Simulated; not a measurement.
# C4H6F4Si at 2 levels of theory: results, times and hardware

C4H6F4Si (SMILES CC=C(CF)[Si](F)(F)F) has 15 atoms, and is taken here as neutral and with spin multiplicity 3, which need not be its ground state. A run at the CCSD(T)/def2-SVP level (160 basis functions) took 4.6 min, on 4 threads of an Intel Xeon Platinum 8175M (Skylake).

Neighbour distances include: Si–F 1.60 to 1.61 Å, Si–C 1.83 Å, C–F 1.37 Å, C–C 1.46 to 1.50 Å. Single points, computed with an electronic-structure code. Settings: unrestricted. Hardware for each run: 4 threads of an Intel Xeon Platinum 8175M (Skylake).
- MP2 (def2-TZVPP, 374 functions; 13 frozen orbitals): 29 s; energy −843.76678 hartree, correlation energy −1.72108 hartree
- CCSD(T) (def2-SVP, 160 functions; 13 frozen orbitals): 4.6 min; energy −842.66238 hartree, correlation energy −1.41674 hartree

No cost ratio is given, since the runs differ in settings.

The CCSD(T)/def2-SVP run was launched with `dft run input.yaml --threads 4 --pin off --max-ram 7830MiB --events-out events.jsonl --progress --plain --runs-dir runs`.

Times are wall-clock times, each measured once on a shared host, where other jobs can slow it. The program was a development build of December 2026, and later builds may differ in speed. Unless noted, its times include a search for a lower state from other starts. The results hold for the settings shown, and need not be converged.
